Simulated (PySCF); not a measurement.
# C8H9N: results and run times by method

C8H9N (SMILES C=C1CC(CC#N)C1=C) has 18 atoms, and is taken here as neutral and with spin multiplicity 1. An NMR calculation at the PBE0/pcSseg-1 level (198 basis functions) finished in 39 s in PySCF, on 1 thread of an Arm Neoverse V1.

Neighbour distances: C–N 1.14 Å, C–C 1.32 to 1.55 Å, C–H 1.08 to 1.09 Å. NMR calculations with field gradients, run with PySCF 2.14.0 (with in-house routines). Settings: pcSseg-1 (198 functions); density fitting. Hardware for each run: 1 thread of an Arm Neoverse V1.

| Method | Mean C shielding (ppm) | Mean H shielding (ppm) | HOMO–LUMO gap (eV) | Wall time | Notes |
| --- | --- | --- | --- | --- | --- |
| LDA | 85.7 | 27.25 | 3.60 | 37 s | also a triplet excitation |
| PBE0 | 92.2 | 27.76 | 5.55 | 39 s |  |

No ratio is drawn from the two times, since the runs differ in settings.

Times are wall-clock times, each measured once on a host shared with other jobs, which makes it rough. Results belong to these settings; their convergence is not shown here.
